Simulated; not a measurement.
# What PBE and CCSD(T) cost for CH4BNO

CH4BNO has 8 atoms, and is taken here with a charge of +1 and with spin multiplicity 2. A run at the CCSD(T)/def2-TZVPP level (180 basis functions) took 3.5 min, on 2 threads of an AMD EPYC 9R45 (Zen 5). Every run below took under five minutes.

Neighbour distances include: C–O 1.26 Å, B–O 1.68 Å, C–N 1.31 Å, B–C 1.52 Å. Single points, run with an electronic-structure code. Settings: unrestricted. Each run used 2 threads of an AMD EPYC 9R45 (Zen 5).

| Method | Basis | Energy (hartree) | Correlation energy (hartree) | Wall time | Notes |
| --- | --- | --- | --- | --- | --- |
| PBE-D4 | def2-TZVPP (180 functions) | −194.79947 | – | 4.5 s |  |
| r²SCAN-D4 | def2-TZVPP (180 functions) | −194.91946 | – | 7.5 s |  |
| B3LYP-D4 | def2-TZVPP (180 functions) | −195.03316 | – | 7.5 s |  |
| PBE0-D4 | def2-TZVPP (180 functions) | −194.79622 | – | 8.5 s |  |
| ωB97M-V | def2-TZVPP (180 functions) | −194.94265 | – | 19 s |  |
| B2PLYP | def2-TZVPP (180 functions) | −194.86370 | – | 9.0 s | 4 frozen orbitals |
| MP2 | def2-QZVPP (348 functions) | −194.61163 | −0.69668 | 34 s | 4 frozen orbitals |
| CCSD(T) | def2-TZVPP (180 functions) | −194.62229 | −0.71604 | 3.5 min | 4 frozen orbitals |

No ratio to PBE-D4/def2-TZVPP is drawn for the higher levels, because of different settings or searches for a lower state.

The CCSD(T)/def2-TZVPP run was launched with `dft run in.yaml --threads 2 --pin off --events-out ev --progress --plain --max-ram 4352MiB`.

Times are wall-clock times, each measured once on a host shared with other jobs, which makes it rough. The program was a development build of December 2026, and later builds may differ in speed. Unless noted, its times include a search for a lower state from other starts. Results belong to these settings; their convergence is not shown here.
